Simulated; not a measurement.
# CH2FGaIn at 2 levels of theory: results, times and hardware

CH2FGaIn (SMILES [F][Ga][CH2][In]) has 6 atoms, and is taken here as neutral and with spin multiplicity 2. A run at the r²SCAN-D4/def2-SVP level (96 basis functions) finished in 3.9 s, on 2 threads of an Arm Neoverse V2. Every run below took under a minute.

Neighbour distances: In–C 2.47 Å, Ga–F 2.03 Å, Ga–C 2.21 Å, C–H 1.11 Å. Single points, run with an electronic-structure code. Settings: unrestricted. Each one ran with 2 threads of an Arm Neoverse V2.

| Method | Basis | Energy (hartree) | Wall time | Notes |
| --- | --- | --- | --- | --- |
| r²SCAN-D4 | def2-SVP (96 functions) | −2253.79753 | 3.9 s | no search from other starts; core potential |
| HF | STO-3G (57 functions) | −7720.39514 | 33 s |  |

No cost ratio is given, since the runs differ in settings. ⟨S²⟩ of the unrestricted determinant reaches 1.85, against 0.75 for a pure spin state.

The r²SCAN-D4/def2-SVP run was launched with `dft run input.yaml --threads 2 --pin off --max-ram 4350MiB --events-out events.jsonl --progress --plain --runs-dir runs`.

Times are wall-clock times, each measured once on a shared host, where other jobs can slow it. The times of the program are those of a development build of December 2026. Unless noted, its times include a search for a lower state from other starts. Results belong to these settings; their convergence is not shown here.
